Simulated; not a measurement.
# NH2SO: results and run times by method

NH2SO (SMILES S.[N][O]) has 5 atoms, and is taken here as neutral and with spin multiplicity 2. A run at the r²SCAN-D4/def2-SVP level (56 basis functions) needed 5.4 s, on 1 thread of an Arm Neoverse N1.

Neighbour distances: N–O 1.16 Å, S–H 1.33 to 1.35 Å. No bond of normal length joins NO and H2S, which come within 1.83 Å. Single points, computed with an electronic-structure code. Settings: unrestricted. Each run used 1 thread of an Arm Neoverse N1.

| Method | Basis | Energy (hartree) | Wall time | Notes |
| --- | --- | --- | --- | --- |
| r²SCAN-D4 | def2-SVP (56 functions) | −528.95430 | 5.4 s | no search from other starts |
| HF | STO-3G (21 functions) | −521.83449 | 0.48 s |  |

No ratio is drawn from the two times, since the runs differ in settings. ⟨S²⟩ of the unrestricted determinant reaches 0.99, against 0.75 for a pure spin state.

The r²SCAN-D4/def2-SVP run was launched with `dft run input.yaml --threads 1 --pin off --max-ram 2610MiB --events-out events.jsonl --progress --plain --runs-dir runs`.

Each time is the wall time of a single run on a shared host, where other jobs can slow it. The times of the program are those of a development build of December 2026. Unless noted, its times include a search for a lower state from other starts. Results belong to these settings; their convergence is not shown here.
